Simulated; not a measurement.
# What HF and r²SCAN cost for C5H9Ga

C5H9Ga has 15 atoms, and is taken here as neutral and with spin multiplicity 1. A run at the r²SCAN-D4/def2-SVP level (147 basis functions) needed 2.3 s, on 4 threads of an Arm Neoverse V1. Every run below took under ten seconds.

Neighbour distances: C–C 1.34 to 1.49 Å, C–H 1.08 to 1.09 Å. No bond of normal length joins C5H8, Ga and H, which come within 2.01 Å. Single points, computed with an electronic-structure code. Each one ran with 4 threads of an Arm Neoverse V1.
- r²SCAN-D4 (def2-SVP, 147 functions; no search from other starts): 2.3 s; energy −2120.19159 hartree
- HF (STO-3G, 52 functions): 1.7 s; energy −2092.91268 hartree

No cost ratio is given, since the runs differ in settings.

The r²SCAN-D4/def2-SVP run was launched with `dft run input.yaml --threads 4 --pin off --max-ram 7830MiB --events-out events.jsonl --progress --plain --runs-dir runs`.

Times are wall-clock times, each measured once on a shared host, where other jobs can slow it. The times of the program are those of a development build of December 2026. Unless noted, its times include a search for a lower state from other starts. Results belong to these settings; their convergence is not shown here.
